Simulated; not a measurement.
# The cost of calculations on C2H6F2Ti

C2H6F2Ti has 11 atoms, and is taken here with a charge of +1 and with spin multiplicity 2. A run at the B2GP-PLYP/def2-TZVP level (205 basis functions) needed 62 s, on 4 threads of an Arm Neoverse V1.

Neighbour distances: Ti–F 1.76 Å, Ti–C 2.05 Å, C–H 1.09 Å. Single points, run with an electronic-structure code. Settings: unrestricted. Hardware for each run: 4 threads of an Arm Neoverse V1.

| Method | Basis | Energy (hartree) | Wall time | Notes |
| --- | --- | --- | --- | --- |
| revPBE0 | 6-31G* (102 functions) | −1128.43095 | 7.0 s |  |
| B2GP-PLYP | def2-TZVP (205 functions) | −1128.36706 | 62 s | 9 frozen orbitals; also forces |

No ratio is drawn from the two times, since the runs differ in settings.

The B2GP-PLYP/def2-TZVP run was launched with `dft run in.yaml --threads 4 --pin off --events-out ev --progress --plain --max-ram 10444MiB`.

Times are wall-clock times, each measured once on a shared host, where other jobs can slow it. The times of the program are those of a development build of December 2026. Unless noted, its times include a search for a lower state from other starts. Results belong to these settings; their convergence is not shown here.
